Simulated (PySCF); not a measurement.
What OLYP and PBE0 cost for CH7F2Ge2N

CH7F2Ge2N (SMILES F[CH](F)[GeH2][NH][GeH3]) has 13 atoms, and is taken here as neutral and with spin multiplicity 1. An NMR calculation at the PBE0/pcSseg-1 level (185 basis functions) needed 25 s in PySCF, on 1 thread of an AMD EPYC 7B13 (Zen 3). Every run below took under a minute.

Neighbour distances include: Ge–N 1.80 to 1.84 Å, Ge–C 2.02 Å, C–F 1.36 to 1.37 Å, Ge–H 1.49 to 1.50 Å. NMR calculations with field gradients, run with PySCF 2.14.0 (with in-house routines). Settings: density fitting. Each one ran with 1 thread of an AMD EPYC 7B13 (Zen 3).

Method  Basis                     Mean C shielding (ppm)  Mean H shielding (ppm)  HOMO–LUMO gap (eV)  Wall time  Notes
OLYP    6-31G* (134 functions)    68.2                    28.20                   4.96                32 s       also a triplet excitation
PBE0    pcSseg-1 (185 functions)  56.1                    27.58                   7.35                25 s

No ratio is drawn from the two times, since the runs differ in settings.

Times are wall-clock times, each measured once on a host shared with other jobs, which makes it rough. Results belong to these settings; their convergence is not shown here.
